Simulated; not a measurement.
# The cost of calculations on C4H2FN3

C4H2FN3 (SMILES N#Cn1cncc1F) has 10 atoms, and is taken here as neutral and with spin multiplicity 1. A run at the r²SCAN-D4/def2-SVP level (122 basis functions) took 4.5 s, on 2 threads of an Intel Xeon at 2.5 GHz (Skylake/Cascade Lake). Every run below took under ten seconds.

Neighbour distances: C–F 1.32 Å, C–N 1.14 to 1.38 Å, C–C 1.36 Å, C–H 1.07 Å. Single points, run with an electronic-structure code. Hardware for each run: 2 threads of an Intel Xeon at 2.5 GHz (Skylake/Cascade Lake).
- r²SCAN-D4 (def2-SVP, 122 functions; no search from other starts): 4.5 s; energy −417.13217 hartree, HOMO–LUMO gap 4.84 eV
- HF (STO-3G, 42 functions): 0.76 s; energy −409.96817 hartree

No ratio is drawn from the two times, since the runs differ in settings.

The r²SCAN-D4/def2-SVP run was launched with `dft run input.yaml --threads 2 --pin off --max-ram 5220MiB --events-out events.jsonl --progress --plain --runs-dir runs`.

Times are wall-clock times, each measured once on a shared host, where other jobs can slow it. The times of the program are those of a development build of December 2026. Unless noted, its times include a search for a lower state from other starts. Results belong to these settings; their convergence is not shown here.
